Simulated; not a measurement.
# Al2H2F4: results and run times by method

Al2H2F4 has 8 atoms, and is taken here as neutral and with spin multiplicity 1. A run at the CCSD(T)/def2-SVP level (102 basis functions) took 7.2 s, on 2 threads of an Arm Neoverse V2.

Neighbour distances: Al–Al 2.81 Å, Al–F 1.65 to 1.87 Å, Al–H 1.57 Å. Single points, computed with an electronic-structure code. Each one ran with 2 threads of an Arm Neoverse V2.
- MP2 (def2-TZVPP, 236 functions; 14 frozen orbitals): 4.2 s; energy −884.49278 hartree, correlation energy −1.16681 hartree
- CCSD(T) (def2-SVP, 102 functions; 14 frozen orbitals): 7.2 s; energy −883.55829 hartree, correlation energy −0.91124 hartree

No cost ratio is given, since the runs differ in settings.

Another geometry was used too. Neighbour distances: Al–Al 2.75 Å, Al–F 1.63 to 1.83 Å, Al–H 1.53 Å. Single point, computed with an electronic-structure code. Settings: def2-SVP (102 functions); no search from other starts. r²SCAN-D4 took 1.6 s on 2 threads of an Arm Neoverse V2. Result: energy −885.09944 hartree, HOMO–LUMO gap 7.43 eV.

The CCSD(T)/def2-SVP run was launched with `dft run input.yaml --threads 2 --pin off --max-ram 5220MiB --events-out events.jsonl --progress --plain --runs-dir runs`.

Each time is the wall time of a single run on a host shared with other jobs, which makes it rough. The program was a development build of December 2026, and later builds may differ in speed. Unless noted, its times include a search for a lower state from other starts. Results belong to these settings; their convergence is not shown here.
